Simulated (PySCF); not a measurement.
# C2H5F3N2 at 2 levels of theory: results, times and hardware

C2H5F3N2 (SMILES NNCC(F)(F)F) has 12 atoms, and is taken here as neutral and with spin multiplicity 1. An NMR calculation at the PBE0/pcSseg-1 level (144 basis functions) took 13 s in PySCF, on 1 thread of an Arm Neoverse V1.

Neighbour distances include: C–F 1.33 to 1.34 Å, N–N 1.41 Å, C–N 1.46 Å, C–C 1.52 Å. NMR calculation with field gradients, run with PySCF 2.14.0 (with in-house routines). Settings: pcSseg-1 (144 functions); density fitting. PBE0 took 13 s on 1 thread of an Arm Neoverse V1. Result: mean C shielding 88.4 ppm, mean H shielding 28.91 ppm, HOMO–LUMO gap 8.23 eV.

Another geometry was used too. Neighbour distances include: C–F 1.33 to 1.34 Å, N–N 1.39 Å, C–N 1.43 Å, C–C 1.52 Å. Single point with fields on a grid, computed with PySCF 2.14.0 (with in-house routines). Settings: def2-TZVP (247 functions); density fitting. M06-2X took 32 s on 1 thread of an Arm Neoverse V2. Result: energy −488.25802 hartree, HOMO–LUMO gap 10.39 eV, dipole 1.47 D.

Each time is the wall time of a single run on a shared host, where other jobs can slow it. The results hold for the settings shown, and need not be converged.
